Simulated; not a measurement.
CH5BFSi at 6 levels of theory: results, times and hardware

CH5BFSi has 9 atoms, and is taken here with a charge of +1 and with spin multiplicity 1. A run at the CCSD(T)/def2-TZVPP level (205 basis functions) needed 49 s, on 2 threads of an Intel Xeon Platinum 8175M (Skylake). Every run below took under a minute.

Neighbour distances include: Si–C 1.75 Å, B–C 1.40 Å, Si–H 1.47 Å, F–H 0.92 Å. No bond of normal length joins HF and CH4BSi, which come within 2.27 Å. Single points, computed with an electronic-structure code. Settings: def2-TZVPP (205 functions). Hardware for each run: 2 threads of an Intel Xeon Platinum 8175M (Skylake).

Method     Energy (hartree)  Correlation energy (hartree)  HOMO–LUMO gap (eV)  Wall time  Notes
PBE-D4     −454.68650        –                             –                   2.2 s
r²SCAN-D4  −454.91694        –                             –                   3.9 s
B3LYP-D4   −455.07338        –                             –                   3.1 s
PBE0-D4    −454.72617        –                             5.59                3.2 s
ωB97M-V    −454.94660        –                             –                   8.0 s
CCSD(T)    −454.27692        −0.67319                      –                   49 s       8 frozen orbitals

At the same numerical settings on the same kind of machine, r²SCAN-D4 took about 1.8 times as long as PBE-D4, ωB97M-V about 3.6 times and CCSD(T) about 22 times.

The CCSD(T) run was launched with:
    dft run in.yaml --threads 2 --pin off --events-out ev --progress --plain --max-ram 4352MiB

Each time is the wall time of a single run on a host shared with other jobs, which makes it rough. The program was a development build of December 2026, and later builds may differ in speed. Unless noted, its times include a search for a lower state from other starts. Results belong to these settings; their convergence is not shown here.
